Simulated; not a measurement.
# C2H7BrGeSi at 3 levels of theory: results, times and hardware

C2H7BrGeSi (SMILES C=[CH][GeH]([SiH3])[Br]) has 12 atoms, and is taken here as neutral and with spin multiplicity 1. A run at the CCSD(T)/def2-SVP level (145 basis functions) needed 87 s, on 2 threads of an Intel Xeon at 2.5 GHz (Skylake/Cascade Lake). Every run below took under five minutes.

Neighbour distances include: Ge–Br 2.36 Å, Ge–Si 2.40 Å, Ge–C 1.95 Å, C–C 1.35 Å. Single points, computed with an electronic-structure code. Hardware for each run: 2 threads of an Intel Xeon at 2.5 GHz (Skylake/Cascade Lake).

| Method | Basis | Energy (hartree) | Correlation energy (hartree) | Wall time | Notes |
| --- | --- | --- | --- | --- | --- |
| MP2 | def2-TZVPP (298 functions) | −5017.57291 | −0.98052 | 42 s | 25 frozen orbitals |
| CCSD(T) | def2-SVP (145 functions) | −5016.72292 | −0.90127 | 87 s | 25 frozen orbitals |

No cost ratio is given, since the runs differ in settings.

Another geometry was used too. Neighbour distances include: Ge–Br 2.32 Å, Ge–Si 2.38 Å, Ge–C 1.97 Å, C–C 1.32 Å. Single point, run with an electronic-structure code. Settings: def2-SVP (145 functions); no search from other starts. r²SCAN-D4 took 6.3 s on 2 threads of an Intel Xeon at 2.5 GHz (Skylake/Cascade Lake). Result: energy −5020.27615 hartree, HOMO–LUMO gap 5.09 eV.

The CCSD(T)/def2-SVP run was launched with `dft run input.yaml --threads 2 --pin off --max-ram 5220MiB --events-out events.jsonl --progress --plain --runs-dir runs`.

Each time is the wall time of a single run on a host shared with other jobs, which makes it rough. The program was a development build of December 2026, and later builds may differ in speed. Unless noted, its times include a search for a lower state from other starts. The results hold for the settings shown, and need not be converged.
